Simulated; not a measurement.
# The cost of calculations on C4H14N2Sn

C4H14N2Sn has 21 atoms, and is taken here with a charge of +1 and with spin multiplicity 2. A run at the PBE0-D4/def2-TZVP level (320 basis functions) took 3.9 s, on one NVIDIA H100 GPU and 2 threads of an AMD EPYC 7R13 (Zen 3). Every run below took under ten seconds.

Neighbour distances include: Sn–N 2.06 Å, C–N 1.46 Å, C–C 1.53 Å, Sn–H 1.74 Å. Single points, run with an electronic-structure code. Settings: def2-TZVP (320 functions); unrestricted; no search from other starts; core potential. Hardware for each run: one NVIDIA H100 GPU and 2 threads of an AMD EPYC 7R13 (Zen 3).

| Method | Energy (hartree) | Wall time | Notes |
| --- | --- | --- | --- |
| PBE-D4 | −484.10513 | 3.2 s | started from an earlier run |
| HF | −481.68307 | 5.0 s | started from an earlier run |
| PBE0-D4 | −484.13436 | 3.9 s |  |

No ratio to PBE-D4 is drawn for PBE0-D4, since the runs differ in settings.

The PBE0-D4 run was launched with `dft run in.yaml --threads 2 --pin off --events-out ev --progress --plain --max-ram 31744MiB --backend cuda --devices 0, --max-vram 18GiB`.

Times are wall-clock times, each measured once on a host shared with other jobs, which makes it rough. Other jobs may have used the GPU too. The program was a development build of December 2026, and later builds may differ in speed. The results hold for the settings shown, and need not be converged.
